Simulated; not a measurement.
# The cost of calculations on C4H9BGe

C4H9BGe (SMILES BC=[C]([GeH3])C=C) has 15 atoms, and is taken here as neutral and with spin multiplicity 1. A run at the CCSD(T)/def2-SVP level (147 basis functions) took 50 s, on 2 threads of an Arm Neoverse V2. Every run below took under a minute.

Neighbour distances include: Ge–C 1.98 Å, C–C 1.35 to 1.46 Å, B–C 1.53 Å, Ge–H 1.53 to 1.54 Å. Single points, run with an electronic-structure code. Hardware for each run: 2 threads of an Arm Neoverse V2.
- MP2 (def2-TZVPP, 329 functions; 14 frozen orbitals): 15 s; energy −2257.76749 hartree, correlation energy −1.00947 hartree
- CCSD(T) (def2-SVP, 147 functions; 14 frozen orbitals): 50 s; energy −2257.24145 hartree, correlation energy −0.94448 hartree

No ratio is drawn from the two times, since the runs differ in settings.

Another geometry was used too. Neighbour distances include: Ge–C 1.97 Å, C–C 1.33 to 1.45 Å, B–C 1.53 Å, Ge–H 1.49 to 1.50 Å. Single point, computed with an electronic-structure code. Settings: def2-SVP (147 functions); no search from other starts. r²SCAN-D4 took 2.6 s on 2 threads of an Arm Neoverse V2. Result: energy −2259.09398 hartree, HOMO–LUMO gap 3.43 eV.

The CCSD(T)/def2-SVP run was launched with `dft run input.yaml --threads 2 --pin off --max-ram 5220MiB --events-out events.jsonl --progress --plain --runs-dir runs`.

Times are wall-clock times, each measured once on a host shared with other jobs, which makes it rough. The program was a development build of December 2026, and later builds may differ in speed. Unless noted, its times include a search for a lower state from other starts. Results belong to these settings; their convergence is not shown here.
